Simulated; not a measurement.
# Timings for Si2H6O2: PBE, CCSD(T) and more

Si2H6O2 has 10 atoms, and is taken here with a charge of +1 and with spin multiplicity 2. A run at the CCSD(T)/def2-TZVPP level (230 basis functions) finished in 7.5 s, on one NVIDIA H100 GPU and 2 threads of an AMD EPYC 7R13 (Zen 3).

Neighbour distances: Si–Si 2.34 Å, Si–O 1.65 Å, Si–H 1.49 Å, O–H 0.96 Å. Single points, run with an electronic-structure code. Settings: unrestricted.

| Method | Basis | Energy (hartree) | Correlation energy (hartree) | Wall time | Hardware | Notes |
| --- | --- | --- | --- | --- | --- | --- |
| PBE-D4 | def2-TZVPP (230 functions) | −732.40287 | – | 7.5 s | 2 threads, AMD EPYC 7R13 (Zen 3) |  |
| r²SCAN-D4 | def2-TZVPP (230 functions) | −732.73467 | – | 12 s | 2 threads, AMD EPYC 7R13 (Zen 3) |  |
| B3LYP-D4 | def2-TZVPP (230 functions) | −732.91336 | – | 8.0 s | 2 threads, AMD EPYC 7R13 (Zen 3) |  |
| PBE0-D4 | def2-TZVPP (230 functions) | −732.45169 | – | 8.0 s | 2 threads, AMD EPYC 7R13 (Zen 3) |  |
| ωB97M-V | def2-TZVPP (230 functions) | −732.75070 | – | 21 s | 2 threads, AMD EPYC 7R13 (Zen 3) |  |
| B2PLYP | def2-TZVPP (230 functions) | −732.51294 | – | 14 s | 2 threads, AMD EPYC 7R13 (Zen 3) | 12 frozen orbitals |
| MP2 | def2-QZVPP (434 functions) | −731.71311 | −0.76501 | 8.5 s | 1 × NVIDIA H100 + 2 threads, AMD EPYC 7R13 (Zen 3) | 12 frozen orbitals |
| CCSD(T) | def2-TZVPP (230 functions) | −731.69806 | −0.77619 | 7.5 s | 1 × NVIDIA H100 + 2 threads, AMD EPYC 7R13 (Zen 3) | 12 frozen orbitals |

No ratio to PBE-D4/def2-TZVPP is drawn for the higher levels, because of different hardware or settings or searches for a lower state.

The CCSD(T)/def2-TZVPP run was launched with `dft run in.yaml --threads 2 --pin off --events-out ev --progress --plain --max-ram 22528MiB --backend cuda --devices 0, --max-vram 18GiB`.

Times are wall-clock times, each measured once on a host shared with other jobs, which makes it rough. Other jobs may have used the GPU too. The times of the program are those of a development build of December 2026. Unless noted, its times include a search for a lower state from other starts. The results hold for the settings shown, and need not be converged.
